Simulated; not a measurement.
# Timings for GeH3O: PBE, CCSD(T) and more

GeH3O has 5 atoms, and is taken here with a charge of −1 and with spin multiplicity 1. A run at the CCSD(T)/def2-TZVPP level (121 basis functions) needed 8.1 s, on 1 thread of an Arm Neoverse V1. Every run below took under ten seconds.

Neighbour distances: Ge–O 1.68 Å, Ge–H 1.60 Å. Single points, computed with an electronic-structure code. Settings: def2-TZVPP (121 functions). Each one ran with 1 thread of an Arm Neoverse V1.

| Method | Energy (hartree) | Correlation energy (hartree) | Wall time | Notes |
| --- | --- | --- | --- | --- |
| BLYP | −2154.11867 | – | 1.6 s |  |
| PBE | −2153.67728 | – | 1.4 s |  |
| r²SCAN | −2154.02937 | – | 3.3 s |  |
| HF | −2151.99181 | – | 0.95 s |  |
| B3LYP | −2154.12906 | – | 1.8 s |  |
| CAM-B3LYP | −2154.17328 | – | 2.4 s |  |
| PBE0-D4 | −2153.72972 | – | 1.9 s |  |
| B2PLYP | −2153.65727 | – | 3.9 s | 10 frozen orbitals |
| MP2 | −2152.51961 | −0.52777 | 1.7 s | 10 frozen orbitals |
| RPA@PBE | −2152.77361 | −0.83032 | 3.3 s | 10 frozen orbitals |
| CCSD(T) | −2152.54732 | −0.55548 | 8.1 s | 10 frozen orbitals |

With matching settings and hardware, B2PLYP took about 2.8 times as long as PBE, MP2 about 1.2 times and RPA@PBE about 2.3 times. No ratio to PBE is drawn for CCSD(T), since the runs differ in settings. MP2 gives 95 % of the correlation energy of CCSD(T).

The CCSD(T) run was launched with `dft run run.yaml --threads 1 --pin off --max-ram 3480MiB --events-out events.jsonl --progress --plain --runs-dir runs`.

Each time is the wall time of a single run on a host shared with other jobs, which makes it rough. The times of the program are those of a development build of December 2026. Unless noted, its times include a search for a lower state from other starts. Results belong to these settings; their convergence is not shown here.
